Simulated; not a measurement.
# C2H4AlF3O: results and run times by method

C2H4AlF3O (SMILES [OH][Al]([F])[CH2]C(F)F) has 11 atoms, and is taken here as neutral and with spin multiplicity 1. A run at the CCSD(T)/def2-SVP level (122 basis functions) took 29 s, on 2 threads of an Arm Neoverse V2. Every run below took under a minute.

Neighbour distances include: Al–F 1.66 Å, Al–O 1.69 Å, Al–C 1.95 Å, C–F 1.35 to 1.37 Å. Single points, computed with an electronic-structure code. Each one ran with 2 threads of an Arm Neoverse V2.

| Method | Basis | Energy (hartree) | Correlation energy (hartree) | Wall time | Notes |
| --- | --- | --- | --- | --- | --- |
| MP2 | def2-TZVPP (284 functions) | −694.92105 | −1.39741 | 9.0 s | 11 frozen orbitals |
| CCSD(T) | def2-SVP (122 functions) | −694.00154 | −1.12889 | 29 s | 11 frozen orbitals |

No ratio is drawn from the two times, since the runs differ in settings.

The CCSD(T)/def2-SVP run was launched with `dft run input.yaml --threads 2 --pin off --max-ram 5220MiB --events-out events.jsonl --progress --plain --runs-dir runs`.

Each time is the wall time of a single run on a shared host, where other jobs can slow it. The program was a development build of December 2026, and later builds may differ in speed. Unless noted, its times include a search for a lower state from other starts. The results hold for the settings shown, and need not be converged.
